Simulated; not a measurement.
# Timings for CH7GeSi: r²SCAN, CCSD(T) and more

CH7GeSi (SMILES [CH3][GeH2][SiH2-]) has 10 atoms, and is taken here with a charge of −1 and with spin multiplicity 1. A run at the CCSD(T)/def2-SVPD level (138 basis functions) took 23 s, on 2 threads of an Arm Neoverse V1. Every run below took under a minute.

Neighbour distances include: Ge–Si 2.42 Å, Ge–C 1.99 Å, Ge–H 1.57 to 1.58 Å, Si–H 1.54 to 1.55 Å. Single points, computed with an electronic-structure code. Hardware for each run: 2 threads of an Arm Neoverse V1.

| Method | Basis | Energy (hartree) | Correlation energy (hartree) | Wall time | Notes |
| --- | --- | --- | --- | --- | --- |
| MP2 | def2-TZVPPD (258 functions) | −2406.84674 | −0.59518 | 8.1 s | 15 frozen orbitals |
| CCSD(T) | def2-SVPD (138 functions) | −2406.43115 | −0.58673 | 23 s | 15 frozen orbitals |

No cost ratio is given, since the runs differ in settings.

Another geometry was used too. Neighbour distances include: Ge–Si 2.34 Å, Ge–C 2.01 Å, Ge–H 1.60 to 1.64 Å, Si–H 1.51 Å. Single point, run with an electronic-structure code. Settings: def2-SVPD (138 functions); no search from other starts. r²SCAN-D4 took 2.7 s on 2 threads of an Arm Neoverse V1. Result: energy −2408.37572 hartree.

The CCSD(T)/def2-SVPD run was launched with `dft run input.yaml --threads 2 --pin off --max-ram 4350MiB --events-out events.jsonl --progress --plain --runs-dir runs`.

Times are wall-clock times, each measured once on a host shared with other jobs, which makes it rough. The times of the program are those of a development build of December 2026. Unless noted, its times include a search for a lower state from other starts. Results belong to these settings; their convergence is not shown here.
